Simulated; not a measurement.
# How long does revPBE0 take for C2H8B2?

C2H8B2 (SMILES BBCC) has 12 atoms, and is taken here as neutral and with spin multiplicity 3, which need not be its ground state. A run at the revPBE0/6-31++G** level (120 basis functions) needed 4.3 s, on 2 threads of an Intel Xeon Platinum 8375C (Ice Lake). Every run below took under ten seconds.

Neighbour distances include: C–C 1.52 Å, B–C 1.56 Å, B–B 1.64 Å, C–H 1.09 to 1.10 Å. Single point with forces, run with an electronic-structure code. Settings: 6-31++G** (120 functions); restricted open-shell. revPBE0 took 4.3 s on 2 threads of an Intel Xeon Platinum 8375C (Ice Lake). Result: energy −130.48859 hartree, dipole 2.88 D.

Another geometry was used too. Neighbour distances include: C–C 1.53 Å, B–C 1.59 Å, B–B 1.62 Å, C–H 1.09 to 1.10 Å. Single point, run with an electronic-structure code. Settings: def2-SVP (96 functions); unrestricted; no search from other starts. r²SCAN-D4 took 3.9 s on 2 threads of an Intel Xeon Platinum 8259CL (Cascade Lake). Result: energy −130.33356 hartree.

The revPBE0/6-31++G** run was launched with `dft run in.yaml --threads 2 --pin off --events-out ev --progress --plain --max-ram 4352MiB`.

Times are wall-clock times, each measured once on a shared host, where other jobs can slow it. The times of the program are those of a development build of December 2026. Unless noted, its times include a search for a lower state from other starts. The results hold for the settings shown, and need not be converged.
